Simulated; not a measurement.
# How long does CCSD(T) take for C2H6Al?

C2H6Al has 9 atoms, and is taken here with a charge of −1 and with spin multiplicity 1. A run at the CCSD(T)/def2-TZVPPD level (224 basis functions) finished in 62 s, on 2 threads of an Arm Neoverse V2. Every run below took under five minutes.

Neighbour distances: Al–C 1.84 to 2.01 Å, Al–H 1.64 Å, C–H 1.09 to 1.10 Å. Single points, run with an electronic-structure code. Settings: def2-TZVPPD (224 functions). Hardware for each run: 2 threads of an Arm Neoverse V2.

| Method | Energy (hartree) | Correlation energy (hartree) | HOMO–LUMO gap (eV) | Wall time | Notes |
| --- | --- | --- | --- | --- | --- |
| PBE-D4 | −322.02509 | – | – | 2.4 s |  |
| r²SCAN-D4 | −322.19678 | – | – | 4.7 s |  |
| B3LYP-D4 | −322.32016 | – | – | 3.7 s |  |
| PBE0-D4 | −322.05947 | – | 3.27 | 3.2 s |  |
| ωB97M-V | −322.20204 | – | – | 11 s |  |
| CCSD(T) | −321.66041 | −0.52226 | – | 62 s | 7 frozen orbitals |

With matching settings and hardware, r²SCAN-D4 took about 1.9 times as long as PBE-D4, ωB97M-V about 4.4 times and CCSD(T) about 26 times. The highest filled level lies above zero in at least one run, where the extra charge is then held only by the finite basis.

The CCSD(T) run was launched with `dft run in.yaml --threads 2 --pin off --events-out ev --progress --plain --max-ram 4352MiB`.

Times are wall-clock times, each measured once on a shared host, where other jobs can slow it. The times of the program are those of a development build of December 2026. Unless noted, its times include a search for a lower state from other starts. Results belong to these settings; their convergence is not shown here.
